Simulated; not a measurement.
# How long does CCSD(T) take for C6H10Si?

C6H10Si (SMILES [SiH3]C1=CC=CCC1) has 17 atoms, and is taken here as neutral and with spin multiplicity 1. A run at the CCSD(T)/def2-SVP level (152 basis functions) took 83 s, on 2 threads of an Arm Neoverse V1. Every run below took under five minutes.

Neighbour distances: Si–C 1.87 Å, C–C 1.35 to 1.53 Å, Si–H 1.49 to 1.50 Å, C–H 1.09 to 1.11 Å. Single points, run with an electronic-structure code. Each one ran with 2 threads of an Arm Neoverse V1.

| Method | Basis | Energy (hartree) | Correlation energy (hartree) | HOMO–LUMO gap (eV) | Dipole (D) | Wall time | Notes |
| --- | --- | --- | --- | --- | --- | --- | --- |
| PBE0 | def2-SVPD (224 functions) | −523.45778 | – | 5.13 | 1.21 | 16 s | also forces |
| MP2 | def2-TZVPP (368 functions) | −523.12370 | −1.10156 | – | – | 29 s | 11 frozen orbitals |
| CCSD(T) | def2-SVP (152 functions) | −522.68812 | −1.01852 | – | – | 83 s | 11 frozen orbitals |

No ratio to PBE0/def2-SVPD is drawn for MP2/def2-TZVPP or CCSD(T)/def2-SVP, since the runs differ in settings.

Another geometry was used too. Neighbour distances: Si–C 1.88 Å, C–C 1.33 to 1.53 Å, Si–H 1.46 to 1.47 Å, C–H 1.08 to 1.10 Å. Single point, computed with an electronic-structure code. Settings: def2-SVP (152 functions); no search from other starts. r²SCAN-D4 took 5.4 s on 2 threads of an Arm Neoverse V1. Result: energy −523.67910 hartree, HOMO–LUMO gap 3.70 eV.

The CCSD(T)/def2-SVP run was launched with `dft run input.yaml --threads 2 --pin off --max-ram 5220MiB --events-out events.jsonl --progress --plain --runs-dir runs`.

Times are wall-clock times, each measured once on a shared host, where other jobs can slow it. The program was a development build of December 2026, and later builds may differ in speed. Unless noted, its times include a search for a lower state from other starts. Results belong to these settings; their convergence is not shown here.
